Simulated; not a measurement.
What PBE and CCSD(T) cost for B2H4O2

B2H4O2 (SMILES BB(O)O) has 8 atoms, and is taken here as neutral and with spin multiplicity 1. A run at the CCSD(T)/def2-TZVPP level (180 basis functions) took 57 s, on 2 threads of an Arm Neoverse V1. Every run below took under a minute.

Neighbour distances: B–O 1.36 to 1.37 Å, B–B 1.69 Å, O–H 0.96 Å, B–H 1.20 Å. Single points, computed with an electronic-structure code. Settings: def2-TZVPP (180 functions). Hardware for each run: 2 threads of an Arm Neoverse V1.

Method     Energy (hartree)  Correlation energy (hartree)  HOMO–LUMO gap (eV)  Wall time  Notes
PBE-D4     −202.45524        –                             –                   1.6 s
r²SCAN-D4  −202.59219        –                             –                   3.1 s
B3LYP-D4   −202.72484        –                             –                   3.3 s
PBE0-D4    −202.47001        –                             6.46                2.4 s
ωB97M-V    −202.62952        –                             –                   8.5 s
CCSD(T)    −202.30978        −0.72328                      –                   57 s       4 frozen orbitals

With matching settings and hardware, r²SCAN-D4 took about 1.9 times as long as PBE-D4, ωB97M-V about 5.3 times and CCSD(T) about 35 times.

The CCSD(T) run was launched with:
    dft run in.yaml --threads 2 --pin off --events-out ev --progress --plain --max-ram 4352MiB

Each time is the wall time of a single run on a host shared with other jobs, which makes it rough. The program was a development build of December 2026, and later builds may differ in speed. Unless noted, its times include a search for a lower state from other starts. The results hold for the settings shown, and need not be converged.
